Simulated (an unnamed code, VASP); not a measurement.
# The cost of calculations on Tl3GaF6

The system is a crystal of composition Tl3GaF6. A relaxation of cell and atoms at the r²SCAN+rVV10 level (10 atoms, 4×4×4 k mesh) needed 54 min in VASP, with 1 MPI rank on an AMD EPYC (Zen 5).

Starting cell: 10 atoms, space group Fm-3m, edges of 6.339 Å, angles of 60°, 18.01 Å³ per atom. Relaxation of cell and atoms, run with VASP 6.6.1. Settings: plane waves to 660 eV with PAW (F, Ga_d, Tl_d); a 4×4×4 k mesh; no spin polarisation. r²SCAN+rVV10 took 54 min with 1 MPI rank on an AMD EPYC (Zen 5). Result: relaxed volume 17.70 Å³/atom, gap 3.37 eV.

The time of r²SCAN+rVV10 includes a first relaxation with PBE, which took 6.7 min.

Another cell: 10 atoms, space group Fm-3m, edges of 6.349 Å, angles of 60°, 18.10 Å³ per atom. Single point with forces and stress, run with the unnamed code. Settings: plane waves to 420 eV with PAW; a 4×4×4 k mesh; no spin polarisation; PBE. Result: gap 3.20 eV, pressure 3.3 GPa, largest force 0.232 eV/Å.

Each step of the r²SCAN+rVV10 run was launched with `mpirun -np 1 vasp_std > vasp.out`.

Times are wall-clock times, each measured once on a host shared with other jobs, which makes it rough. Gaps are read on the k mesh, which can miss the band edges. Results belong to these settings; their convergence is not shown here.
